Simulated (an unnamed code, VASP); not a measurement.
# Timings for Si32C33: HSE06 and more

The system is a supercell of composition Si32C33 with a charge of +1 per cell. A run at the HSE06 level (65 atoms, 1×1×1 shifted k mesh) finished in 55 s in the unnamed code, on one NVIDIA H100 GPU and 2 threads of an AMD EPYC 7R13 (Zen 3).

Cell: 65 atoms, edges of 8.714 Å, angles of 90°, 10.18 Å³ per atom. Single points with forces, populations and analysis of states, run with the unnamed code. Settings: a 1×1×1 shifted k mesh; spin-polarised; symmetry off. Each one ran with one NVIDIA H100 GPU and 2 threads of an AMD EPYC 7R13 (Zen 3).
- r²SCAN (plane waves to 500 eV with PAW; also fields on a grid): 23 s; gap 0.65 eV, largest force 0.257 eV/Å, net moment 1.00 μB
- HSE06 (plane waves to 420 eV with PAW): 55 s; largest force 0.533 eV/Å

No cost ratio is given, since the runs differ in settings. At one k point in this cell, the results of HSE06 may be off.

Cell: 65 atoms, edges of 8.714 Å, angles of 90°, 10.18 Å³ per atom. Its atoms' positions may differ from those above. Single points with forces, stress and populations, run with VASP 6.6.1. Settings: a 1×1×1 shifted k mesh; spin-polarised; symmetry off.
- PBEsol (plane waves to 520 eV with PAW (C, Si); also fields on a grid): largest force 0.072 eV/Å, net moment 1.00 μB
- r²SCAN (plane waves to 580 eV with PAW (C, Si)): largest force 0.289 eV/Å, net moment 1.00 μB

The HSE06 run was launched with `dft run in.yaml --threads 2 --pin off --max-ram 30400MiB --runs-dir r --events-out ev --progress --plain --backend cuda --devices 0, --max-vram 18GiB`.

Each time is the wall time of a single run on a host shared with other jobs, which makes it rough. Other jobs may have used the GPU too. The unnamed code was a development build of December 2026, and later builds may differ in speed. With spin, its times can include a search for a lower state. Gaps lie between the cell's highest filled and lowest empty level on the k mesh. The 1×1×1 mesh is coarse, and a denser one would cost more. Results belong to these settings; their convergence is not shown here.
